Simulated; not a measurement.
# The cost of calculations on CH7BFNOSi

CH7BFNOSi (SMILES BN[Si](C)(O)F) has 13 atoms, and is taken here as neutral and with spin multiplicity 1. A run at the CCSD(T)/def2-TZVPP level (295 basis functions) took 3.6 s, on one NVIDIA H100 GPU and 2 threads of an AMD EPYC 7R13 (Zen 3). Every run below took under ten seconds.

Neighbour distances include: Si–F 1.60 Å, Si–O 1.63 Å, Si–N 1.73 Å, Si–C 1.84 Å. Single points, computed with an electronic-structure code. Each one ran with one NVIDIA H100 GPU and 2 threads of an AMD EPYC 7R13 (Zen 3).

| Method | Basis | Energy (hartree) | Correlation energy (hartree) | HOMO–LUMO gap (eV) | Dipole (D) | Wall time | Notes |
| --- | --- | --- | --- | --- | --- | --- | --- |
| PBE-D4 | def2-TZVPP (295 functions) | −586.33229 | – | 6.18 | 1.94 | 1.8 s | also forces |
| r²SCAN-D4 | def2-TZVPP (295 functions) | −586.65151 | – | 6.89 | 1.88 | 2.0 s | also forces |
| PBE0-D4 | def2-TZVPP (295 functions) | −586.38200 | – | 8.59 | – | 1.5 s |  |
| ωB97M-V | def2-TZVPP (295 functions) | −586.70278 | – | 12.76 | 1.84 | 2.9 s | also forces |
| ωB97X-V | def2-TZVPP (295 functions) | −586.68622 | – | 13.19 | – | 2.0 s |  |
| B2PLYP | def2-TZVPP (295 functions) | −586.50021 | – | – | – | 2.1 s | 10 frozen orbitals |
| MP2 | def2-QZVPP (565 functions) | −585.87469 | −1.18041 | – | – | 3.4 s | 10 frozen orbitals |
| CCSD(T) | def2-TZVPP (295 functions) | −585.84296 | −1.17268 | – | – | 3.6 s | 10 frozen orbitals |

No ratio to PBE-D4/def2-TZVPP is drawn for the higher levels, because of different settings or a GPU on a shared host.

The CCSD(T)/def2-TZVPP run was launched with `dft run in.yaml --threads 2 --pin off --events-out ev --progress --plain --max-ram 22528MiB --backend cuda --devices 0, --max-vram 18GiB`.

Times are wall-clock times, each measured once on a host shared with other jobs, which makes it rough. Other jobs may have used the GPU too. The times of the program are those of a development build of December 2026. Unless noted, its times include a search for a lower state from other starts. Results belong to these settings; their convergence is not shown here.
